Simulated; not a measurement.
# How long does r²SCAN take for BeAlBSiH4?

BeAlBSiH4 has 8 atoms, and is taken here as neutral and with spin multiplicity 1. A run at the r²SCAN-D4/def2-SVP level (79 basis functions) finished in 1.9 s, on 1 thread of an Arm Neoverse V2.

Neighbour distances include: Al–Si 2.37 Å, B–Si 1.87 Å, Be–Si 2.33 Å, Be–B 1.76 Å. Single points, run with an electronic-structure code. Each one ran with 1 thread of an Arm Neoverse V2.

| Method | Basis | Energy (hartree) | Wall time | Notes |
| --- | --- | --- | --- | --- |
| r²SCAN-D4 | def2-SVP (79 functions) | −573.51100 | 1.9 s | no search from other starts |
| HF | STO-3G (32 functions) | −565.58803 | 0.22 s |  |

No cost ratio is given, since the runs differ in settings.

The r²SCAN-D4/def2-SVP run was launched with `dft run input.yaml --threads 1 --pin off --max-ram 2610MiB --events-out events.jsonl --progress --plain --runs-dir runs`.

Each time is the wall time of a single run on a host shared with other jobs, which makes it rough. The program was a development build of December 2026, and later builds may differ in speed. Unless noted, its times include a search for a lower state from other starts. The results hold for the settings shown, and need not be converged.
